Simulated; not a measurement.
# How long does CCSD(T) take for GaSiHO3?

GaSiHO3 has 6 atoms, and is taken here as neutral and with spin multiplicity 1. A run at the CCSD(T)/def2-SVP level (97 basis functions) took 15 s, on 1 thread of an Arm Neoverse V1. Every run below took under a minute.

Neighbour distances: Ga–Si 2.50 Å, Ga–O 1.84 Å, Si–O 1.52 to 1.67 Å, Ga–H 1.53 Å. Single points, run with an electronic-structure code. Each one ran with 1 thread of an Arm Neoverse V1.
- MP2 (def2-TZVPP, 197 functions; 17 frozen orbitals): 8.4 s; energy −2438.63024 hartree, correlation energy −1.03586 hartree
- CCSD(T) (def2-SVP, 97 functions; 17 frozen orbitals): 15 s; energy −2437.80194 hartree, correlation energy −0.87013 hartree

No cost ratio is given, since the runs differ in settings.

Another geometry was used too. Neighbour distances: Ga–Si 2.47 Å, Ga–O 1.85 Å, Si–O 1.50 to 1.65 Å, Ga–H 1.51 Å. Single point, run with an electronic-structure code. Settings: def2-SVP (97 functions); no search from other starts. r²SCAN-D4 took 3.6 s on 1 thread of an Arm Neoverse V1. Result: energy −2440.08044 hartree.

The CCSD(T)/def2-SVP run was launched with `dft run input.yaml --threads 1 --pin off --max-ram 2610MiB --events-out events.jsonl --progress --plain --runs-dir runs`.

Each time is the wall time of a single run on a shared host, where other jobs can slow it. The program was a development build of December 2026, and later builds may differ in speed. Unless noted, its times include a search for a lower state from other starts. Results belong to these settings; their convergence is not shown here.
